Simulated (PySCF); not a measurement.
# Timings for C3H3ClN2O: CAM-B3LYP and PBE0

C3H3ClN2O (SMILES Cc1nnc(Cl)o1) has 10 atoms, and is taken here as neutral and with spin multiplicity 1. An NMR calculation at the PBE0/pcSseg-1 level (141 basis functions) took 15 s in PySCF, on 1 thread of an Intel Xeon Platinum 8375C (Ice Lake). Every run below took under a minute.

Neighbour distances include: C–Cl 1.61 Å, C–O 1.33 to 1.42 Å, N–N 1.35 Å, C–N 1.32 to 1.33 Å. TDDFT calculation with polarisability, run with PySCF 2.14.0 (with in-house routines). Settings: def2-SVPD (174 functions); density fitting. CAM-B3LYP (5 singlets and 2 triplets) took 22 s on 1 thread of an Intel Xeon Platinum 8375C (Ice Lake). Result: lowest singlet excitation 5.58 eV, HOMO–LUMO gap 8.90 eV.

The geometry is the same as above. NMR calculation with field gradients, run with PySCF 2.14.0 (with in-house routines). Settings: pcSseg-1 (141 functions); density fitting. PBE0 took 15 s on 1 thread of an Intel Xeon Platinum 8375C (Ice Lake). Result: mean C shielding 61.7 ppm, mean H shielding 27.19 ppm, HOMO–LUMO gap 6.58 eV.

Each time is the wall time of a single run on a shared host, where other jobs can slow it. The results hold for the settings shown, and need not be converged.
